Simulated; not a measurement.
# CBNZn at 2 levels of theory: results, times and hardware

CBNZn has 4 atoms, and is taken here as neutral and with spin multiplicity 1. A run at the r²SCAN-D4/def2-SVP level (73 basis functions) finished in 2.4 s, on 1 thread of an Arm Neoverse V1. Every run below took under ten seconds.

Neighbour distances include: Zn–N 2.22 Å, Zn–B 1.96 Å, C–N 1.26 Å, B–N 1.54 Å. Single points, run with an electronic-structure code. Each run used 1 thread of an Arm Neoverse V1.

| Method | Basis | Energy (hartree) | Wall time | Notes |
| --- | --- | --- | --- | --- |
| r²SCAN-D4 | def2-SVP (73 functions) | −1896.48145 | 2.4 s | no search from other starts |
| HF | STO-3G (33 functions) | −1872.60166 | 1.4 s |  |

No cost ratio is given, since the runs differ in settings.

The r²SCAN-D4/def2-SVP run was launched with `dft run input.yaml --threads 1 --pin off --max-ram 2610MiB --events-out events.jsonl --progress --plain --runs-dir runs`.

Each time is the wall time of a single run on a shared host, where other jobs can slow it. The times of the program are those of a development build of December 2026. Unless noted, its times include a search for a lower state from other starts. The results hold for the settings shown, and need not be converged.
